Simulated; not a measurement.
# KCrF3 at 3 levels of theory: results, times and hardware

The system is a crystal of composition KCrF3. A run at the r²SCAN level (10 atoms, 5×5×5 k mesh) took 7.2 s, on 4 threads of an AMD EPYC 9R45 (Zen 5).

Cell: 10 atoms, space group C2/m, edges of 5.856, 5.856 and 5.826 Å, angles of 117.7°, 117.7° and 94.1°, 14.55 Å³ per atom. Single points with forces and stress, computed with an electronic-structure code.

| Method | Basis | k mesh | Gap (eV) | Pressure (GPa) | Largest force (eV/Å) | Net moment (μB) | Wall time | Hardware | Notes |
| --- | --- | --- | --- | --- | --- | --- | --- | --- | --- |
| PBE+U | PAW, 420 eV | 4×4×5 | 0.53 | 3.0 | 0.171 | 8.00 | 7.3 s | 8 threads, AMD EPYC 7R43 (Zen 3) | U = 1 eV on Cr; spin-polarised; also populations |
| PBEsol | PAW, 420 eV | 6×6×6 | none | −1.2 | 0.118 | 8.00 | 4.5 min | 2 threads, Intel Xeon at 2.5 GHz (Skylake/Cascade Lake) | spin-polarised; also Bader charges, populations and fields on a grid |
| r²SCAN | PAW (an earlier set), 500 eV | 5×5×5 | none | −6.3 | 0.867 | – | 7.2 s | 4 threads, AMD EPYC 9R45 (Zen 5) | no spin polarisation; also fields on a grid |

No ratio to PBE+U is drawn for r²SCAN, since the runs differ in hardware and settings.

The r²SCAN run was launched with `dft run input.yaml --threads 4 --pin off --max-ram 10240MiB --backend cpu --events-out ev --progress --plain --runs-dir out`.

Each time is the wall time of a single run on a shared host, where other jobs can slow it. The program was a development build of December 2026, and later builds may differ in speed. With spin, its times can include a search for a lower state. Gaps are read on the k mesh, which can miss the band edges. The results hold for the settings shown, and need not be converged.
